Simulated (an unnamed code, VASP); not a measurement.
# How long does HSE06 take for Be6Zn6Te6Se6?

The system is an interface cell of composition Be6Zn6Te6Se6. A run at the HSE06 level (24 atoms, 4×4×1 k mesh) finished in 59 s in the unnamed code, on one NVIDIA H100 GPU and 4 threads of an AMD EPYC 7R13 (Zen 3).

Cell: 24 atoms, edges of 3.983, 3.983 and 33.638 Å, angles of 90°. Single points with forces, populations and analysis of states, run with the unnamed code. Settings: a 4×4×1 k mesh; no spin polarisation. Each run used one NVIDIA H100 GPU and 4 threads of an AMD EPYC 7R13 (Zen 3).
- r²SCAN (plane waves to 500 eV with PAW; also fields on a grid): 8.2 s; gap 1.78 eV, largest force 0.030 eV/Å
- HSE06 (plane waves to 420 eV with PAW): 59 s; gap 2.20 eV, largest force 0.163 eV/Å

No cost ratio is given, since the runs differ in settings.

Another structure of this composition: 24 atoms, edges of 3.963, 3.963 and 39.040 Å, angles of 90°, 90° and 120°. Single point with forces, stress and fields on a grid, computed with VASP 6.6.1. Settings: plane waves to 520 eV with PAW (Be, Se, Te, Zn); a 6×6×1 k mesh; no spin polarisation. PBEsol result: gap 0.66 eV, largest force 0.015 eV/Å.

The HSE06 run was launched with `dft run in.yaml --threads 4 --pin off --max-ram 42750MiB --runs-dir r --events-out ev --progress --plain --backend cuda --devices 0, --max-vram 37GiB`.

Times are wall-clock times, each measured once on a shared host, where other jobs can slow it. Other jobs may have used the GPU too. The times of the unnamed code are those of a development build of December 2026. Gaps lie between the cell's highest filled and lowest empty level on the k mesh. Results belong to these settings; their convergence is not shown here.
